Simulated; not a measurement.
# What PBE and HSE06 cost for Na2C2Te

The system is a crystal of composition Na2C2Te. A run at the HSE06 level (5 atoms, 4×4×4 k mesh) needed 41 s, on one NVIDIA H100 GPU and 2 threads of an AMD EPYC 7R13 (Zen 3). Every run below took under a minute.

Cell: 5 atoms, space group I4/mmm, edges of 5.012 Å, angles of 111.7°, 111.7° and 105°, 19.30 Å³ per atom. Single points with forces, stress and bands on a path, computed with an electronic-structure code. Settings: no spin polarisation.

| Method | Basis | k mesh | Gap (eV) | Pressure (GPa) | Largest force (eV/Å) | Wall time | Hardware | Notes |
| --- | --- | --- | --- | --- | --- | --- | --- | --- |
| PBE | PAW, 420 eV | 6×6×6 | 1.92 | 1.3 | 0.560 | 4.5 s | 2 threads, AMD EPYC 7R13 (Zen 3) |  |
| r²SCAN | PAW, 500 eV | 6×6×6 | 2.23 | 0.0 | 0.001 | 8.5 s | 2 threads, AMD EPYC 7R13 (Zen 3) | also fields on a grid |
| HF | PAW, 420 eV | 4×4×4 | 8.41 | 1.4 | 2.690 | 39 s | 1 × NVIDIA H100 + 2 threads, AMD EPYC 7R13 (Zen 3) |  |
| HSE06 | PAW, 420 eV | 4×4×4 | 2.73 | −0.2 | 0.301 | 41 s | 1 × NVIDIA H100 + 2 threads, AMD EPYC 7R13 (Zen 3) |  |
| PBE0 | PAW, 420 eV | 4×4×4 | 3.44 | −0.3 | 0.360 | 40 s | 1 × NVIDIA H100 + 2 threads, AMD EPYC 7R13 (Zen 3) |  |

No ratio to PBE is drawn for r²SCAN, HSE06 or PBE0, since the runs differ in hardware or settings.

Starting cell: 5 atoms, space group I4/mmm, edges of 5.056 Å, angles of 111.6°, 111.6° and 105.3°, 19.82 Å³ per atom. Relaxations of cell and atoms, run with an electronic-structure code. Settings: a 6×6×6 k mesh; no spin polarisation. Each run used 2 threads of an AMD EPYC 7R13 (Zen 3).

| Method | Basis | Relaxed volume (Å³/atom) | Gap (eV) | Wall time |
| --- | --- | --- | --- | --- |
| LDA | PAW, 420 eV | 18.12 | 1.55 | 17 s |
| r²SCAN | PAW, 500 eV | 19.30 | 2.23 | 18 s |

No ratio is drawn from the two times, since the runs differ in settings.

The r²SCAN (relaxation) run was launched with `dft run input.yaml --threads 2 --pin off --max-ram 18432MiB --backend cpu --events-out ev --progress --plain --runs-dir out`.

Times are wall-clock times, each measured once on a host shared with other jobs, which makes it rough. Other jobs may have used the GPU too. The times of the program are those of a development build of December 2026. Gaps are read on the k mesh, which can miss the band edges. The results hold for the settings shown, and need not be converged.
